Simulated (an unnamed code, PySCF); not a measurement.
C2H7GeNO: results and run times by method

C2H7GeNO (SMILES [CH3][GeH2][C](N)=O) has 12 atoms, and is taken here as neutral and with spin multiplicity 1. A run at the CCSD(T)/def2-SVP level (123 basis functions) took 29 s in the unnamed code, on 2 threads of an Intel Xeon at 2.7 GHz.

Neighbour distances include: Ge–C 1.94 to 2.00 Å, C–O 1.22 Å, C–N 1.36 Å, Ge–H 1.54 to 1.55 Å. Single points, run with the unnamed code. Each one ran with 2 threads of an Intel Xeon at 2.7 GHz.

Method   Basis                       Energy (hartree)  Correlation energy (hartree)  Wall time  Notes
MP2      def2-TZVPP (270 functions)  −2285.62691       −1.04044                      11 s       13 frozen orbitals
CCSD(T)  def2-SVP (123 functions)    −2284.99913       −0.92296                      29 s       13 frozen orbitals

No ratio is drawn from the two times, since the runs differ in settings.

Another geometry was used too. Neighbour distances include: Ge–C 1.96 to 2.01 Å, C–O 1.21 Å, C–N 1.35 Å, Ge–H 1.51 to 1.52 Å. TDDFT calculation with polarisability, computed with PySCF 2.14.0 (with in-house routines). Settings: def2-SVPD (177 functions); density fitting; PBE0 (6 singlets and 2 triplets). Result: lowest singlet excitation 4.96 eV, HOMO–LUMO gap 6.88 eV.

Neighbour distances include: Ge–C 1.96 to 2.01 Å, C–O 1.21 Å, C–N 1.35 Å, Ge–H 1.51 to 1.52 Å. Single point, run with the unnamed code. Settings: def2-SVP (123 functions); no search from other starts. r²SCAN-D4 took 1.9 s on 2 threads of an Intel Xeon at 2.7 GHz. Result: energy −2286.87576 hartree.

The CCSD(T)/def2-SVP run was launched with:
    dft run input.yaml --threads 2 --pin off --max-ram 4350MiB --events-out events.jsonl --progress --plain --runs-dir runs

Each time is the wall time of a single run on a host shared with other jobs, which makes it rough. The unnamed code was a development build of December 2026, and later builds may differ in speed. Unless noted, its times include a search for a lower state from other starts. The results hold for the settings shown, and need not be converged.
